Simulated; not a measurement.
# How long does r²SCAN take for WAl12?

The system is a crystal of composition WAl12. A run at the r²SCAN level (13 atoms, 6×6×6 k mesh) needed 26 s, on 1 thread of an Arm Neoverse V1.

Cell: 13 atoms, space group Im-3, edges of 6.522 Å, angles of 109.5°, 16.43 Å³ per atom. Single points with forces and stress, computed with an electronic-structure code. Settings: no spin polarisation. Each one ran with 1 thread of an Arm Neoverse V1.

| Method | Basis | k mesh | Gap (eV) | Pressure (GPa) | Largest force (eV/Å) | Wall time | Notes |
| --- | --- | --- | --- | --- | --- | --- | --- |
| PBE | PAW, 420 eV | 4×4×4 | none | 2.5 | 0.040 | 4.0 s |  |
| r²SCAN | PAW, 500 eV | 6×6×6 | none | 0.3 | 0.007 | 26 s | also populations and field gradients |

No cost ratio is given, since the runs differ in settings.

The r²SCAN run was launched with `dft run input.yaml --threads 1 --pin off --max-ram 2560MiB --backend cpu --events-out ev --progress --plain --runs-dir out`.

Each time is the wall time of a single run on a shared host, where other jobs can slow it. The times of the program are those of a development build of December 2026. Results belong to these settings; their convergence is not shown here.
